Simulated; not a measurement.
# Timings for C4H10OS: r²SCAN, CCSD(T) and more

C4H10OS (SMILES CCC(S)OC) has 16 atoms, and is taken here as neutral and with spin multiplicity 1. A run at the CCSD(T)/def2-SVP level (138 basis functions) finished in 46 s, on 2 threads of an Arm Neoverse V2. Every run below took under a minute.

Neighbour distances include: C–S 1.87 Å, C–O 1.39 to 1.41 Å, C–C 1.52 to 1.53 Å, S–H 1.35 Å. Single points, computed with an electronic-structure code. Each run used 2 threads of an Arm Neoverse V2.

| Method | Basis | Energy (hartree) | Correlation energy (hartree) | Wall time | Notes |
| --- | --- | --- | --- | --- | --- |
| MP2 | def2-TZVPP (337 functions) | −630.89320 | −1.11982 | 16 s | 10 frozen orbitals |
| CCSD(T) | def2-SVP (138 functions) | −630.37010 | −0.99669 | 46 s | 10 frozen orbitals |

No cost ratio is given, since the runs differ in settings.

Another geometry was used too. Neighbour distances include: C–S 1.88 Å, C–O 1.38 to 1.41 Å, C–C 1.52 Å, S–H 1.33 Å. Single point, run with an electronic-structure code. Settings: def2-SVP (138 functions); no search from other starts. r²SCAN-D4 took 3.3 s on 2 threads of an Arm Neoverse V2. Result: energy −631.38150 hartree, HOMO–LUMO gap 5.72 eV.

The CCSD(T)/def2-SVP run was launched with `dft run input.yaml --threads 2 --pin off --max-ram 5220MiB --events-out events.jsonl --progress --plain --runs-dir runs`.

Times are wall-clock times, each measured once on a shared host, where other jobs can slow it. The times of the program are those of a development build of December 2026. Unless noted, its times include a search for a lower state from other starts. Results belong to these settings; their convergence is not shown here.
